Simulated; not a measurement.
# How long does CCSD(T) take for CH9BSi3?

CH9BSi3 (SMILES [SiH3][SiH2]B1C[SiH2]1) has 14 atoms, and is taken here as neutral and with spin multiplicity 1. A run at the CCSD(T)/def2-TZVPP level (314 basis functions) took 19 min, on 4 threads of an Arm Neoverse V1.

Neighbour distances include: Si–Si 2.35 Å, Si–C 2.02 Å, B–Si 1.90 to 1.98 Å, B–C 1.49 Å. Single points, run with an electronic-structure code. Hardware for each run: 4 threads of an Arm Neoverse V1.

| Method | Basis | Energy (hartree) | Correlation energy (hartree) | HOMO–LUMO gap (eV) | Dipole (D) | Wall time | Notes |
| --- | --- | --- | --- | --- | --- | --- | --- |
| LDA | def2-TZVPP (314 functions) | −932.62592 | – | 2.98 | – | 3.0 s |  |
| revPBE-D4 | def2-TZVPP (314 functions) | −936.65630 | – | 3.07 | – | 4.1 s |  |
| B97M-V | def2-TZVPP (314 functions) | −936.61805 | – | 3.42 | – | 17 s |  |
| r²SCAN-D4 | def2-TZVPP (314 functions) | −936.69847 | – | 3.38 | 1.45 | 8.0 s | also forces |
| HSE06-D4 | def2-TZVPP (314 functions) | −936.34904 | – | 4.11 | – | 8.0 s |  |
| PBE0-D4 | def2-TZVPP (314 functions) | −936.37458 | – | 4.88 | – | 7.5 s |  |
| ωB97X-V | def2-TZVPP (314 functions) | −936.66431 | – | 9.15 | – | 15 s |  |
| B2PLYP | def2-TZVPP (314 functions) | −936.38021 | – | – | – | 12 s | 17 frozen orbitals |
| MP2 | def2-QZVPP (594 functions) | −935.27567 | −0.69028 | – | – | 59 s | 17 frozen orbitals |
| RPA@PBE | def2-TZVPP (314 functions) | −935.70768 | −1.22134 | – | – | 8.0 s | 17 frozen orbitals |
| CCSD(T) | def2-TZVPP (314 functions) | −935.31092 | −0.75481 | – | – | 19 min | 17 frozen orbitals |

With matching settings and hardware, B2PLYP/def2-TZVPP took about 4.1 times as long as LDA/def2-TZVPP, RPA@PBE/def2-TZVPP about 2.7 times and CCSD(T)/def2-TZVPP about 390 times. No ratio to LDA/def2-TZVPP is drawn for r²SCAN-D4/def2-TZVPP or MP2/def2-QZVPP, since the runs differ in settings.

The CCSD(T)/def2-TZVPP run was launched with `dft run in.yaml --threads 4 --pin off --events-out ev --progress --plain --max-ram 10444MiB`.

Times are wall-clock times, each measured once on a host shared with other jobs, which makes it rough. The program was a development build of December 2026, and later builds may differ in speed. Unless noted, its times include a search for a lower state from other starts. Results belong to these settings; their convergence is not shown here.
